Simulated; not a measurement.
# The cost of calculations on Mg15CdO16

The system is a periodic cell of composition Mg15CdO16. A run at the r²SCAN level (32 atoms, 4×4×4 k mesh) took 14 s, on 4 threads of an Intel Xeon Platinum 8488C (Sapphire Rapids). Every run below took under a minute.

Cell: 32 atoms, space group Im-3m, edges of 7.369 Å, angles of 109.5°, 9.63 Å³ per atom. Single points with forces, stress and bands on a path, computed with an electronic-structure code. Settings: a 4×4×4 k mesh; no spin polarisation. Hardware for each run: 4 threads of an Intel Xeon Platinum 8488C (Sapphire Rapids).
- PBEsol (plane waves to 420 eV with PAW): 24 s; gap 3.81 eV, pressure 0.0 GPa, largest force 0.000 eV/Å
- r²SCAN (plane waves to 500 eV with PAW): 14 s; gap 4.71 eV, pressure −0.9 GPa, largest force 0.034 eV/Å

No ratio is drawn from the two times, since the runs differ in settings.

The r²SCAN run was launched with `dft run input.yaml --threads 4 --pin off --max-ram 10240MiB --backend cpu --events-out ev --progress --plain --runs-dir out`.

Times are wall-clock times, each measured once on a host shared with other jobs, which makes it rough. The times of the program are those of a development build of December 2026. Gaps are read on the k mesh, which can miss the band edges. Results belong to these settings; their convergence is not shown here.
